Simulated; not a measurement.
# Si2N2O at 2 levels of theory: results, times and hardware

The system is a periodic cell of composition Si2N2O. A run at the PBE0 level (40 atoms, 1×1×1 k mesh) needed 15 s, on 8 threads of an AMD EPYC 7R43 (Zen 3). Every run below took under a minute.

Cell: 40 atoms, space group Cmc2_1, edges of 7.355, 10.161 and 10.489 Å, angles of 41.7°, 66.8° and 71.5°, 11.97 Å³ per atom. Single points with forces, computed with an electronic-structure code. Settings: plane waves to 420 eV with PAW (an earlier set); a 1×1×1 k mesh; no spin polarisation. Hardware for each run: 8 threads of an AMD EPYC 7R43 (Zen 3).
- PBEsol: 0.94 s; gap 4.95 eV, largest force 0.054 eV/Å
- PBE0 (also stress): 15 s; gap 7.35 eV, pressure −2.9 GPa, largest force 0.219 eV/Å

No cost ratio is given, since the runs differ in settings. The gap is 2.40 eV wider with PBE0 than with PBEsol.

The PBE0 run was launched with `dft run input.yaml --threads 8 --pin off --max-ram 18841MiB --backend cpu --events-out ev --progress --plain --runs-dir out`.

Each time is the wall time of a single run on a host shared with other jobs, which makes it rough. The program was a development build of December 2026, and later builds may differ in speed. Gaps are read on the k mesh, which can miss the band edges. The 1×1×1 mesh is coarse, and a denser one would cost more. The results hold for the settings shown, and need not be converged.
